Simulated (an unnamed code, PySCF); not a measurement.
# How long does CCSD(T) take for C2H6O3Si?

C2H6O3Si (SMILES CO[SiH2]OC=O) has 12 atoms, and is taken here as neutral and with spin multiplicity 1. A run at the CCSD(T)/def2-SVP level (118 basis functions) took 20 s in the unnamed code, on 2 threads of an Intel Xeon at 2.7 GHz.

Neighbour distances: Si–O 1.64 to 1.72 Å, C–O 1.20 to 1.40 Å, Si–H 1.48 to 1.49 Å, C–H 1.10 to 1.11 Å. Single points, computed with the unnamed code. Each run used 2 threads of an Intel Xeon at 2.7 GHz.

| Method | Basis | Energy (hartree) | Correlation energy (hartree) | Wall time | Notes |
| --- | --- | --- | --- | --- | --- |
| MP2 | def2-TZVPP (281 functions) | −594.13090 | −1.14623 | 12 s | 10 frozen orbitals |
| CCSD(T) | def2-SVP (118 functions) | −593.48579 | −0.97949 | 20 s | 10 frozen orbitals |

No ratio is drawn from the two times, since the runs differ in settings.

Another geometry was used too. Neighbour distances: Si–O 1.61 to 1.66 Å, C–O 1.19 to 1.39 Å, Si–H 1.46 Å, C–H 1.09 to 1.11 Å. TDDFT calculation with polarisability and fields on a grid, run with PySCF 2.14.0 (with in-house routines). Settings: def2-SVPD (181 functions); density fitting; PBE0 (6 singlets and 2 triplets). Result: lowest singlet excitation 5.87 eV, HOMO–LUMO gap 8.28 eV.

Another geometry was used too. Neighbour distances: Si–O 1.61 to 1.68 Å, C–O 1.19 to 1.40 Å, Si–H 1.45 to 1.46 Å, C–H 1.09 to 1.11 Å. Single point, computed with the unnamed code. Settings: def2-SVP (118 functions); no search from other starts. r²SCAN-D4 took 2.5 s on 2 threads of an Intel Xeon at 2.7 GHz. Result: energy −594.54427 hartree.

The CCSD(T)/def2-SVP run was launched with `dft run input.yaml --threads 2 --pin off --max-ram 4350MiB --events-out events.jsonl --progress --plain --runs-dir runs`.

Times are wall-clock times, each measured once on a host shared with other jobs, which makes it rough. The unnamed code was a development build of December 2026, and later builds may differ in speed. Unless noted, its times include a search for a lower state from other starts. The results hold for the settings shown, and need not be converged.
